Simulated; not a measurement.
# What PBE and HSE06 cost for Ti3N2O3

The system is a crystal of composition Ti3N2O3. A run at the HSE06 level (16 atoms, 4×4×2 k mesh) needed 2.2 min, on one NVIDIA H100 GPU and 2 threads of an AMD EPYC 7R13 (Zen 3). Every run below took under five minutes.

Cell: 16 atoms, space group Cm, edges of 5.257, 5.257 and 9.900 Å, angles of 90.5°, 90.5° and 42.1°, 11.46 Å³ per atom. Single points with forces, stress and bands on a path, computed with an electronic-structure code. Settings: no spin polarisation. Each one ran with one NVIDIA H100 GPU and 2 threads of an AMD EPYC 7R13 (Zen 3).
- PBE (plane waves to 420 eV with PAW; 8×8×4 mesh): 36 s; gap 1.73 eV, pressure 3.9 GPa, largest force 0.157 eV/Å
- r²SCAN (plane waves to 500 eV with PAW; 8×8×4 mesh): 43 s; gap 2.07 eV, pressure 0.0 GPa, largest force 0.004 eV/Å
- HSE06 (plane waves to 420 eV with PAW; 4×4×2 mesh): 2.2 min; gap 2.98 eV, pressure −2.7 GPa, largest force 0.229 eV/Å
- PBE0 (plane waves to 420 eV with PAW; 4×4×2 mesh; also fields on a grid): 2.5 min; gap 3.70 eV, pressure −2.8 GPa, largest force 0.243 eV/Å

No ratio to PBE is drawn for r²SCAN, HSE06 or PBE0, since the runs differ in settings. A busy host probably lengthened the runs of PBE and r²SCAN.

Starting cell: 16 atoms, space group Cm, edges of 5.292, 5.292 and 9.978 Å, angles of 90.5°, 90.5° and 42°, 11.69 Å³ per atom. Relaxation of cell and atoms, run with an electronic-structure code. Settings: plane waves to 500 eV with PAW; a 6×6×2 k mesh; no spin polarisation. r²SCAN took 39 s on one NVIDIA H100 GPU and 2 threads of an AMD EPYC 7R13 (Zen 3). Result: relaxed volume 11.46 Å³/atom, gap 2.07 eV.

A busy host probably lengthened the run of r²SCAN.

Each time is the wall time of a single run on a host shared with other jobs, which makes it rough. Other jobs may have used the GPU too. The times of the program are those of a development build of December 2026. Gaps are read on the k mesh, which can miss the band edges. The results hold for the settings shown, and need not be converged.
